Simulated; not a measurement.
# What r²SCAN and PBE0 cost for C4H8O2Si

C4H8O2Si (SMILES C[SiH2]C(C=O)C=O) has 15 atoms, and is taken here as neutral and with spin multiplicity 3, which need not be its ground state. A run at the PBE0/def2-SVPD level (214 basis functions) finished in 45 s, on 2 threads of an AMD EPYC (Zen 3). Every run below took under a minute.

Neighbour distances include: Si–C 1.87 to 1.94 Å, C–O 1.21 Å, C–C 1.50 to 1.51 Å, Si–H 1.49 Å. Single point, run with an electronic-structure code. Settings: def2-SVPD (214 functions); unrestricted. PBE0 took 45 s on 2 threads of an AMD EPYC (Zen 3). Result: energy −596.26974 hartree.

Another geometry was used too. Neighbour distances include: Si–C 1.89 to 1.96 Å, C–O 1.20 Å, C–C 1.47 to 1.48 Å, Si–H 1.46 to 1.47 Å. Single point, computed with an electronic-structure code. Settings: def2-SVP (142 functions); unrestricted; no search from other starts. r²SCAN-D4 took 14 s on 2 threads of an AMD EPYC (Zen 3). Result: energy −596.52508 hartree.

The PBE0/def2-SVPD run was launched with `dft run input.yaml --threads 2 --pin off --max-ram 5220MiB --events-out events.jsonl --progress --plain --runs-dir runs`.

Each time is the wall time of a single run on a host shared with other jobs, which makes it rough. The program was a development build of December 2026, and later builds may differ in speed. Unless noted, its times include a search for a lower state from other starts. The results hold for the settings shown, and need not be converged.
